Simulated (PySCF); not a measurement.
What OLYP and PBE0 cost for C5H7N3S

C5H7N3S (SMILES C=NCc1sncc1N) has 16 atoms, and is taken here as neutral and with spin multiplicity 1. An NMR calculation at the PBE0/pcSseg-1 level (195 basis functions) finished in 45 s in PySCF, on 1 thread of an Arm Neoverse N1. Every run below took under a minute.

Neighbour distances include: N–S 1.63 Å, C–S 1.73 Å, C–N 1.25 to 1.43 Å, C–C 1.38 to 1.50 Å. NMR calculation, computed with PySCF 2.14.0 (with in-house routines). Settings: pcSseg-1 (195 functions); density fitting; continuum solvent, dimethylsulfoxide. PBE0 took 45 s on 1 thread of an Arm Neoverse N1. Result: mean C shielding 51.9 ppm, mean H shielding 25.36 ppm, HOMO–LUMO gap 5.27 eV.

Another geometry was used too. Neighbour distances include: N–S 1.63 Å, C–S 1.73 Å, C–N 1.25 to 1.44 Å, C–C 1.38 to 1.49 Å. NMR calculation, computed with PySCF 2.14.0 (with in-house routines). Settings: pcSseg-1 (195 functions); density fitting. OLYP took 38 s on 1 thread of an Arm Neoverse V2. Result: mean C shielding 59.9 ppm, mean H shielding 26.02 ppm, HOMO–LUMO gap 3.58 eV.

Each time is the wall time of a single run on a shared host, where other jobs can slow it. The results hold for the settings shown, and need not be converged.
